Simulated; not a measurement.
PHTeO at 2 levels of theory: results, times and hardware

PHTeO (SMILES OP=[Te]) has 4 atoms, and is taken here as neutral and with spin multiplicity 3, which need not be its ground state. A run at the PBE0/def2-TZVPD level (151 basis functions) finished in 25 s, on 1 thread of an Arm Neoverse V1. Every run below took under a minute.

Neighbour distances: P–Te 2.32 Å, P–O 1.66 Å, O–H 0.99 Å. Single point, computed with an electronic-structure code. Settings: def2-TZVPD (151 functions); unrestricted; core potential. PBE0 took 25 s on 1 thread of an Arm Neoverse V1. Result: energy −685.02785 hartree.

Another geometry was used too. Neighbour distances: P–Te 2.31 Å, P–O 1.63 Å, O–H 0.96 Å. Single point, run with an electronic-structure code. Settings: def2-SVP (63 functions); unrestricted; no search from other starts; core potential. r²SCAN-D4 took 4.8 s on 1 thread of an Arm Neoverse V1. Result: energy −685.03496 hartree.

The PBE0/def2-TZVPD run was launched with:
    dft run input.yaml --threads 1 --pin off --max-ram 2610MiB --events-out events.jsonl --progress --plain --runs-dir runs

Times are wall-clock times, each measured once on a shared host, where other jobs can slow it. The program was a development build of December 2026, and later builds may differ in speed. Unless noted, its times include a search for a lower state from other starts. The results hold for the settings shown, and need not be converged.
